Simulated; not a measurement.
# What r²SCAN and CCSD(T) cost for CH4F2MoO2S

CH4F2MoO2S has 11 atoms, and is taken here as neutral and with spin multiplicity 1. A run at the CCSD(T)/def2-SVP level (139 basis functions) took 85 s, on 2 threads of an Arm Neoverse V2. Every run below took under five minutes.

Neighbour distances include: Mo–S 2.36 Å, Mo–F 1.85 to 1.86 Å, Mo–O 1.65 to 1.86 Å, C–S 1.81 Å. Single points, computed with an electronic-structure code. Settings: core potential. Each run used 2 threads of an Arm Neoverse V2.

| Method | Basis | Energy (hartree) | Correlation energy (hartree) | HOMO–LUMO gap (eV) | Dipole (D) | Wall time | Notes |
| --- | --- | --- | --- | --- | --- | --- | --- |
| PBE0 | def2-SVPD (205 functions) | −856.27034 | – | 3.43 | 4.18 | 11 s | also forces |
| MP2 | def2-TZVPP (309 functions) | −856.09943 | −1.95781 | – | – | 14 s | 10 frozen orbitals |
| CCSD(T) | def2-SVP (139 functions) | −854.98777 | −1.51709 | – | – | 85 s | 10 frozen orbitals |

No ratio to PBE0/def2-SVPD is drawn for MP2/def2-TZVPP or CCSD(T)/def2-SVP, since the runs differ in settings.

Another geometry was used too. Neighbour distances include: Mo–S 2.36 Å, Mo–F 1.77 to 1.82 Å, Mo–O 1.64 to 1.75 Å, C–S 1.83 Å. Single point, computed with an electronic-structure code. Settings: def2-SVP (139 functions); no search from other starts; core potential. r²SCAN-D4 took 3.9 s on 2 threads of an Arm Neoverse V2. Result: energy −856.61368 hartree, HOMO–LUMO gap 2.14 eV.

The CCSD(T)/def2-SVP run was launched with `dft run input.yaml --threads 2 --pin off --max-ram 6090MiB --events-out events.jsonl --progress --plain --runs-dir runs`.

Each time is the wall time of a single run on a host shared with other jobs, which makes it rough. The program was a development build of December 2026, and later builds may differ in speed. Unless noted, its times include a search for a lower state from other starts. Results belong to these settings; their convergence is not shown here.
